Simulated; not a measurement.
How long does CCSD(T) take for C2H6OSeSi?

C2H6OSeSi (SMILES C=C[Se][SiH2]O) has 11 atoms, and is taken here as neutral and with spin multiplicity 1. A run at the CCSD(T)/def2-TZVPP level (267 basis functions) needed 4.0 min, on 4 threads of an Arm Neoverse V2.

Neighbour distances include: Si–Se 2.27 Å, C–Se 1.91 Å, Si–O 1.65 Å, C–C 1.32 Å. Single points, computed with an electronic-structure code. Each run used 4 threads of an Arm Neoverse V2.

Method     Basis                       Energy (hartree)  Correlation energy (hartree)  HOMO–LUMO gap (eV)  Dipole (D)  Wall time  Notes
PBE-D4     def2-TZVPP (267 functions)  −2845.51887       –                             4.26                0.81        2.6 s      also forces
r²SCAN-D4  def2-TZVPP (267 functions)  −2846.09012       –                             4.70                0.83        5.0 s      also forces
B3LYP-D4   def2-TZVPP (267 functions)  −2846.28820       –                             5.81                0.77        5.5 s      also forces
PBE0-D4    def2-TZVPP (267 functions)  −2845.63303       –                             6.24                –           3.3 s
ωB97X-V    def2-TZVPP (267 functions)  −2845.89331       –                             10.57               –           8.5 s
B2PLYP     def2-TZVPP (267 functions)  −2845.59018       –                             –                   –           6.5 s      17 frozen orbitals
MP2        def2-QZVPP (510 functions)  −2844.37027       −1.31611                      –                   –           25 s       17 frozen orbitals
CCSD(T)    def2-TZVPP (267 functions)  −2844.02980       −1.03928                      –                   –           4.0 min    17 frozen orbitals

On like hardware and at like settings, r²SCAN-D4/def2-TZVPP took about 1.9 times as long as PBE-D4/def2-TZVPP, and B3LYP-D4/def2-TZVPP about 2.1 times. No ratio to PBE-D4/def2-TZVPP is drawn for the other higher levels, since the runs differ in settings.

The CCSD(T)/def2-TZVPP run was launched with:
    dft run in.yaml --threads 4 --pin off --events-out ev --progress --plain --max-ram 10444MiB

Each time is the wall time of a single run on a host shared with other jobs, which makes it rough. The times of the program are those of a development build of December 2026. Unless noted, its times include a search for a lower state from other starts. Results belong to these settings; their convergence is not shown here.
